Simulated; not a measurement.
# The cost of calculations on C6H4ClN

C6H4ClN (SMILES N#CC=C1C=C(Cl)C1) has 12 atoms, and is taken here as neutral and with spin multiplicity 1. A run at the r²SCAN-D4/def2-SVP level (136 basis functions) took 2.0 s, on 4 threads of an Arm Neoverse V1.

Neighbour distances: C–Cl 1.69 Å, C–N 1.15 Å, C–C 1.34 to 1.52 Å, C–H 1.07 to 1.09 Å. Single points, run with an electronic-structure code. Each one ran with 4 threads of an Arm Neoverse V1.

| Method | Basis | Energy (hartree) | Wall time | Notes |
| --- | --- | --- | --- | --- |
| r²SCAN-D4 | def2-SVP (136 functions) | −745.35718 | 2.0 s | no search from other starts |
| HF | STO-3G (48 functions) | −734.95588 | 0.32 s |  |

No cost ratio is given, since the runs differ in settings.

The r²SCAN-D4/def2-SVP run was launched with `dft run input.yaml --threads 4 --pin off --max-ram 7830MiB --events-out events.jsonl --progress --plain --runs-dir runs`.

Times are wall-clock times, each measured once on a shared host, where other jobs can slow it. The program was a development build of December 2026, and later builds may differ in speed. Unless noted, its times include a search for a lower state from other starts. Results belong to these settings; their convergence is not shown here.
